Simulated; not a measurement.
# The cost of calculations on C6H18LaN3

C6H18LaN3 has 28 atoms, and is taken here with a charge of −1 and with spin multiplicity 2. A run at the PBE0-D4/def2-TZVP level (427 basis functions) took 6.0 s, on one NVIDIA H100 GPU and 2 threads of an AMD EPYC 7R13 (Zen 3). Every run below took under ten seconds.

Neighbour distances: La–N 2.33 Å, La–C 3.25 to 3.45 Å, C–N 1.44 to 1.45 Å, C–H 1.11 to 1.12 Å. Single points, computed with an electronic-structure code. Settings: def2-TZVP (427 functions); unrestricted; no search from other starts; density fitting; core potential. Each one ran with one NVIDIA H100 GPU and 2 threads of an AMD EPYC 7R13 (Zen 3).
- PBE-D4 (started from an earlier run): 4.6 s; energy −435.01727 hartree
- PBE0-D4: 6.0 s; energy −435.03511 hartree
- r²SCANh-D4 (started from an earlier run): 6.0 s; energy −435.25181 hartree

No ratio to PBE-D4 is drawn for PBE0-D4 or r²SCANh-D4, because of different settings or a start from an earlier run. The highest filled level lies above zero in at least one run, where the extra charge is then held only by the finite basis.

The PBE0-D4 run was launched with `dft run in.yaml --threads 2 --pin off --events-out ev --progress --plain --max-ram 22528MiB --backend cuda --devices 0, --max-vram 18GiB`.

Each time is the wall time of a single run on a host shared with other jobs, which makes it rough. Other jobs may have used the GPU too. The times of the program are those of a development build of December 2026. The results hold for the settings shown, and need not be converged.
